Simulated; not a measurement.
# Si17N23F: results and run times by method

The system is a supercell of composition Si17N23F with a charge of −2 per cell. A run at the HSE06 level (41 atoms, 1×1×1 shifted k mesh) took 11 s, on 8 threads of an Intel Xeon 6975P-C (Granite Rapids), building on an earlier run. Every run below took under a minute.

Cell: 41 atoms, edges of 7.663, 7.663 and 8.778 Å, angles of 90°, 90° and 120°, 10.89 Å³ per atom. Single points with forces, computed with an electronic-structure code. Settings: a 1×1×1 shifted k mesh; no spin polarisation. Hardware for each run: 8 threads of an Intel Xeon 6975P-C (Granite Rapids).
- PBE (plane waves to 420 eV with PAW (an earlier set); started from an earlier run): 1.3 s; gap 3.72 eV, largest force 0.012 eV/Å
- r²SCAN (plane waves to 500 eV with PAW (an earlier set)): 3.7 s; gap 4.33 eV, largest force 0.453 eV/Å
- HSE06 (plane waves to 420 eV with PAW (an earlier set); started from an earlier run; also populations and analysis of states): 11 s; gap 5.19 eV, largest force 0.544 eV/Å

No ratio to PBE is drawn for r²SCAN or HSE06, since the runs differ in settings. From PBE to HSE06 the gap goes from 3.72 to 5.19 eV.

The HSE06 run was launched with `dft run input.yaml --threads 8 --pin off --max-ram 18841MiB --backend cpu --events-out ev --progress --plain --runs-dir out`.

Each time is the wall time of a single run on a shared host, where other jobs can slow it. The program was a development build of December 2026, and later builds may differ in speed. Gaps lie between the cell's highest filled and lowest empty level on the k mesh. The 1×1×1 mesh is coarse, and a denser one would cost more. The results hold for the settings shown, and need not be converged.
